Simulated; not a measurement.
# La36O53 at 3 levels of theory: results, times and hardware

The system is a supercell of composition La36O53 with a charge of +2 per cell. A run at the HSE06 level (89 atoms, 1×1×1 k mesh) finished in 24 s, on one NVIDIA H100 GPU and 4 threads of an AMD EPYC 7R13 (Zen 3), building on an earlier run. Every run below took under a minute.

Cell: 89 atoms, edges of 11.822, 11.822 and 12.376 Å, angles of 90°, 90° and 120°, 16.83 Å³ per atom. Single points with forces, computed with an electronic-structure code. Settings: no spin polarisation. Each one ran with one NVIDIA H100 GPU and 4 threads of an AMD EPYC 7R13 (Zen 3).

| Method | Basis | k mesh | Gap (eV) | Largest force (eV/Å) | Wall time | Notes |
| --- | --- | --- | --- | --- | --- | --- |
| PBE | PAW (an earlier set), 420 eV | 2×2×2 shifted | 3.34 | 0.053 | 13 s | started from an earlier run; also populations and analysis of states |
| r²SCAN | PAW (an earlier set), 500 eV | 1×1×1 | 3.63 | 0.089 | 3.6 s |  |
| HSE06 | PAW (an earlier set), 420 eV | 1×1×1 | 4.66 | 0.197 | 24 s | started from an earlier run; also populations and analysis of states |

No ratio to PBE is drawn for r²SCAN or HSE06, since the runs differ in settings.

Each time is the wall time of a single run on a shared host, where other jobs can slow it. Other jobs may have used the GPU too. The program was a development build of December 2026, and later builds may differ in speed. Gaps lie between the cell's highest filled and lowest empty level on the k mesh. The results hold for the settings shown, and need not be converged.
